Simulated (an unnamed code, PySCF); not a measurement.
# Timings for C4H9FSi: OPBE, CCSD(T) and more

C4H9FSi (SMILES FC1([SiH3])CCC1) has 15 atoms, and is taken here as neutral and with spin multiplicity 1. A run at the CCSD(T)/def2-SVP level (133 basis functions) finished in 43 s in the unnamed code, on 2 threads of an Intel Xeon at 2.5 GHz (Skylake/Cascade Lake).

Neighbour distances include: Si–C 1.91 Å, C–F 1.40 Å, C–C 1.54 Å, Si–H 1.46 Å. NMR calculations with field gradients, run with PySCF 2.14.0 (with in-house routines). Settings: density fitting. Each one ran with 1 thread of an Arm Neoverse V2.

| Method | Basis | Mean C shielding (ppm) | Mean H shielding (ppm) | HOMO–LUMO gap (eV) |
| --- | --- | --- | --- | --- |
| OPBE | STO-3G (43 functions) | 193.5 | 31.32 | 8.35 |
| PBE0 | pcSseg-1 (154 functions) | 143.2 | 28.95 | 8.39 |

Another geometry was used too. Neighbour distances include: Si–C 1.92 Å, C–F 1.40 Å, C–C 1.55 Å, Si–H 1.50 to 1.51 Å. Single points, run with the unnamed code. Each one ran with 2 threads of an Intel Xeon at 2.5 GHz (Skylake/Cascade Lake).

| Method | Basis | Energy (hartree) | Correlation energy (hartree) | Wall time | Notes |
| --- | --- | --- | --- | --- | --- |
| MP2 | def2-TZVPP (323 functions) | −546.20378 | −1.05408 | 30 s | 10 frozen orbitals |
| CCSD(T) | def2-SVP (133 functions) | −545.69113 | −0.93786 | 43 s | 10 frozen orbitals |

No ratio is drawn from the two times, since the runs differ in settings.

Another geometry was used too. Neighbour distances include: Si–C 1.91 Å, C–F 1.40 Å, C–C 1.53 to 1.54 Å, Si–H 1.46 Å. Single point, computed with the unnamed code. Settings: def2-SVP (133 functions); no search from other starts. r²SCAN-D4 took 8.4 s on 2 threads of an Intel Xeon at 2.5 GHz (Skylake/Cascade Lake). Result: energy −546.68261 hartree, HOMO–LUMO gap 6.91 eV.

The CCSD(T)/def2-SVP run was launched with `dft run input.yaml --threads 2 --pin off --max-ram 5220MiB --events-out events.jsonl --progress --plain --runs-dir runs`.

Each time is the wall time of a single run on a host shared with other jobs, which makes it rough. The times of the unnamed code are those of a development build of December 2026. Unless noted, its times include a search for a lower state from other starts. Results belong to these settings; their convergence is not shown here.
